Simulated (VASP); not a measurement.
# Timings for Al36O: PBE, r²SCAN and more

The system is a supercell of composition Al36O. A run at the r²SCAN level (37 atoms, 2×2×2 k mesh) finished in 40 min in VASP, with 1 MPI rank on an Intel Xeon.

Cell: 37 atoms, edges of 8.568, 8.568 and 11.424 Å, angles of 60°, 16.03 Å³ per atom. Single points with forces and stress, computed with VASP 6.6.1. Settings: plane waves to 520 eV with PAW (Al, O); no spin polarisation.
- PBE (4×4×3 mesh): 20 min with 4 MPI ranks on an Intel Xeon Platinum 8259CL (Cascade Lake); no gap, pressure 1.4 GPa, largest force 0.348 eV/Å
- PBEsol (2×2×2 mesh): 15 min with 1 MPI rank on a virtual AMD Turin; no gap, pressure −0.2 GPa, largest force 0.087 eV/Å
- r²SCAN (2×2×2 mesh; also fields on a grid): 40 min with 1 MPI rank on an Intel Xeon; no gap, pressure −1.8 GPa, largest force 0.276 eV/Å

No ratio to PBE is drawn for r²SCAN, since the runs differ in hardware and settings. The time of r²SCAN includes a first step with PBE, which took 11 min. A busy host probably lengthened the run of PBEsol.

Each step of the r²SCAN run was launched with `mpirun -np 1 vasp_std > vasp.out`.

Times are wall-clock times, each measured once on a host shared with other jobs, which makes it rough. The 2×2×2 mesh is coarse, and a denser one would cost more. The results hold for the settings shown, and need not be converged.
